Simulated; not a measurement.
# Timings for Zr31O64: PBE, HSE06 and more

The system is a supercell of composition Zr31O64 with a charge of −2 per cell. A run at the HSE06 level (95 atoms, 1×1×1 k mesh) took 51 s, on one NVIDIA H100 GPU and 4 threads of an AMD EPYC 7R13 (Zen 3), building on an earlier run.

Cell: 95 atoms, edges of 10.241, 10.241 and 10.568 Å, angles of 90°, 11.67 Å³ per atom. Single points with forces, computed with an electronic-structure code. Settings: spin-polarised; total moment held. Hardware for each run: one NVIDIA H100 GPU and 4 threads of an AMD EPYC 7R13 (Zen 3).

| Method | Basis | k mesh | Gap (eV) | Largest force (eV/Å) | Net moment (μB) | Wall time | Notes |
| --- | --- | --- | --- | --- | --- | --- | --- |
| PBE | PAW (an earlier set), 420 eV | 2×2×2 shifted | 0.31 | 0.121 | 2.00 | 25 s | started from an earlier run; also populations, field gradients and analysis of states |
| r²SCAN | PAW (an earlier set), 500 eV | 1×1×1 | 0.78 | 0.569 | 2.00 | 4.8 s |  |
| HSE06 | PAW (an earlier set), 420 eV | 1×1×1 | 1.91 | 1.060 | 2.00 | 51 s | started from an earlier run; also populations, field gradients and analysis of states |

No ratio to PBE is drawn for r²SCAN or HSE06, since the runs differ in settings.

Each time is the wall time of a single run on a host shared with other jobs, which makes it rough. Other jobs may have used the GPU too. The times of the program are those of a development build of December 2026. With spin, its times can include a search for a lower state. Gaps lie between the cell's highest filled and lowest empty level on the k mesh. Results belong to these settings; their convergence is not shown here.
